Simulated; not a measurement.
# How long does PBE0 take for Ba4Te3?

Ba4Te3 has 7 atoms, and is taken here with a charge of +1 and with spin multiplicity 2. A run at the PBE0-D4/def2-TZVP level (310 basis functions) finished in 55 s, on 4 threads of an Arm Neoverse V2, building on an earlier run. Every run below took under a minute.

Neighbour distances: Ba–Ba 4.15 to 4.71 Å, Ba–Te 3.17 to 3.66 Å. Single points, computed with an electronic-structure code. Settings: def2-TZVP (310 functions); unrestricted; no search from other starts; core potential; started from an earlier run. Hardware for each run: 4 threads of an Arm Neoverse V2.

| Method | Energy (hartree) | Wall time | Notes |
| --- | --- | --- | --- |
| PBE-D4 | −906.37120 | 23 s | also forces |
| r²SCAN-D4 | −906.67694 | 55 s |  |
| PBE0-D4 | −906.35366 | 55 s |  |

No ratio to PBE-D4 is drawn for r²SCAN-D4 or PBE0-D4, since the runs differ in settings.

The PBE0-D4 run was launched with `dft run in.yaml --threads 4 --pin off --events-out ev --progress --plain --max-ram 6963MiB`.

Times are wall-clock times, each measured once on a shared host, where other jobs can slow it. The times of the program are those of a development build of December 2026. Results belong to these settings; their convergence is not shown here.
